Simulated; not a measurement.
# What r²SCAN and CCSD(T) cost for C5H6O3S

C5H6O3S (SMILES O=S1(=O)C=CCC(O)=C1) has 15 atoms, and is taken here as neutral and with spin multiplicity 1. A run at the CCSD(T)/def2-SVP level (160 basis functions) needed 2.1 min, on 2 threads of an Intel Xeon at 2.7 GHz. Every run below took under five minutes.

Neighbour distances include: S–O 1.46 Å, C–S 1.75 to 1.76 Å, C–O 1.34 Å, C–C 1.33 to 1.49 Å. Single points, run with an electronic-structure code. Hardware for each run: 2 threads of an Intel Xeon at 2.7 GHz.

| Method | Basis | Energy (hartree) | Correlation energy (hartree) | Wall time | Notes |
| --- | --- | --- | --- | --- | --- |
| MP2 | def2-TZVPP (374 functions) | −816.74230 | −1.68707 | 40 s | 13 frozen orbitals |
| CCSD(T) | def2-SVP (160 functions) | −815.80397 | −1.44195 | 2.1 min | 13 frozen orbitals |

No cost ratio is given, since the runs differ in settings.

Another geometry was used too. Neighbour distances include: S–O 1.44 Å, C–S 1.77 to 1.78 Å, C–O 1.36 Å, C–C 1.32 to 1.50 Å. Single point, run with an electronic-structure code. Settings: def2-SVP (160 functions); no search from other starts. r²SCAN-D4 took 5.1 s on 2 threads of an Intel Xeon at 2.7 GHz. Result: energy −817.21032 hartree, HOMO–LUMO gap 4.79 eV.

The CCSD(T)/def2-SVP run was launched with `dft run input.yaml --threads 2 --pin off --max-ram 5220MiB --events-out events.jsonl --progress --plain --runs-dir runs`.

Times are wall-clock times, each measured once on a shared host, where other jobs can slow it. The program was a development build of December 2026, and later builds may differ in speed. Unless noted, its times include a search for a lower state from other starts. Results belong to these settings; their convergence is not shown here.
